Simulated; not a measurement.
# The cost of calculations on B17N17

The system is a supercell of composition B17N17 with a charge of +1 per cell. A run at the HSE06 level (34 atoms, 1×1×1 shifted k mesh) needed 38 s, on one NVIDIA H100 GPU and 2 threads of an AMD EPYC 7R13 (Zen 3), building on an earlier run. Every run below took under a minute.

Cell: 34 atoms, edges of 7.465, 7.465 and 6.495 Å, angles of 90°, 90° and 120°, 9.22 Å³ per atom. Single points with forces, computed with an electronic-structure code. Settings: a 1×1×1 shifted k mesh; spin-polarised; total moment held. Hardware for each run: one NVIDIA H100 GPU and 2 threads of an AMD EPYC 7R13 (Zen 3).
- LDA (plane waves to 420 eV with PAW (an earlier set)): 5.3 s; gap 0.88 eV, largest force 0.323 eV/Å, net moment 1.00 μB
- PBE (plane waves to 550 eV with PAW (an earlier set)): 1.8 s; gap 0.99 eV, largest force 0.018 eV/Å, net moment 1.00 μB
- r²SCAN (plane waves to 500 eV with PAW (an earlier set)): 2.3 s; gap 1.48 eV, largest force 0.242 eV/Å, net moment 1.00 μB
- HSE06 (plane waves to 420 eV with PAW (an earlier set); started from an earlier run; also populations, field gradients and analysis of states): 38 s; gap 2.44 eV, largest force 0.464 eV/Å, net moment 1.00 μB

No ratio to PBE is drawn for r²SCAN or HSE06, since the runs differ in settings. The gap is 1.56 eV wider with HSE06 than with LDA. At one k point in this cell, the results of HSE06 may be off.

Times are wall-clock times, each measured once on a host shared with other jobs, which makes it rough. Other jobs may have used the GPU too. The times of the program are those of a development build of December 2026. With spin, its times can include a search for a lower state. Gaps lie between the cell's highest filled and lowest empty level on the k mesh. The 1×1×1 mesh is coarse, and a denser one would cost more. Results belong to these settings; their convergence is not shown here.
